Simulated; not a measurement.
# What PBE and CCSD(T) cost for C2H3AlS

C2H3AlS has 7 atoms, and is taken here as neutral and with spin multiplicity 1. A run at the CCSD(T)/def2-TZVPP level (188 basis functions) took 37 s, on 2 threads of an Arm Neoverse V1. Every run below took under a minute.

Neighbour distances include: Al–S 2.17 Å, Al–C 1.92 Å, C–C 1.27 Å, S–H 1.34 Å. Single points, run with an electronic-structure code. Settings: def2-TZVPP (188 functions). Each one ran with 2 threads of an Arm Neoverse V1.

| Method | Energy (hartree) | Correlation energy (hartree) | HOMO–LUMO gap (eV) | Wall time | Notes |
| --- | --- | --- | --- | --- | --- |
| PBE-D4 | −718.19086 | – | – | 2.1 s |  |
| r²SCAN-D4 | −718.49988 | – | – | 4.8 s |  |
| B3LYP-D4 | −718.65473 | – | – | 2.5 s |  |
| PBE0-D4 | −718.25191 | – | 6.29 | 2.9 s |  |
| ωB97M-V | −718.53685 | – | – | 9.0 s |  |
| CCSD(T) | −717.52174 | −0.60829 | – | 37 s | 12 frozen orbitals |

With matching settings and hardware, r²SCAN-D4 took about 2.3 times as long as PBE-D4, ωB97M-V about 4.3 times and CCSD(T) about 17 times.

The CCSD(T) run was launched with `dft run in.yaml --threads 2 --pin off --events-out ev --progress --plain --max-ram 4352MiB`.

Each time is the wall time of a single run on a shared host, where other jobs can slow it. The program was a development build of December 2026, and later builds may differ in speed. Unless noted, its times include a search for a lower state from other starts. The results hold for the settings shown, and need not be converged.
